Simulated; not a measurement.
[The picture that belongs here is missing.]

NiO. Isosurface of the ELF at 0.7 (cyan), seen along the c axis. Only the valence region is drawn (cores and ρ < 0.01 e/Å³ removed). Sticks mark near contacts.

Space group Fm-3m; a generated structure, not necessarily the stable one; spin-polarised.

Level of theory: PBE, PAW plane waves.

Core electrons are frozen (PAW), so the fields are smoothed inside the atomic spheres.

### Describe the localisation domains.

At this value the surface marks out two regions wrapped around O (the valence shell of each), counted in one cell of 4 atoms. Regions shared between cells count once.

Values along the shortest contacts:
Ni–O (2.08 Å): the ELF peaks at about 0.80 in the valence shell of O, 0.6 Å from its nucleus, and is about 0.15 at the midpoint; no shared electron pair shows on this line.

### What magnetic state is this?

A parallel (ferromagnetic) arrangement in this solution; site moments Ni: +1.4 μB (×2) in one cell of 4 atoms, with small induced moments on O (up to +0.3 μB).
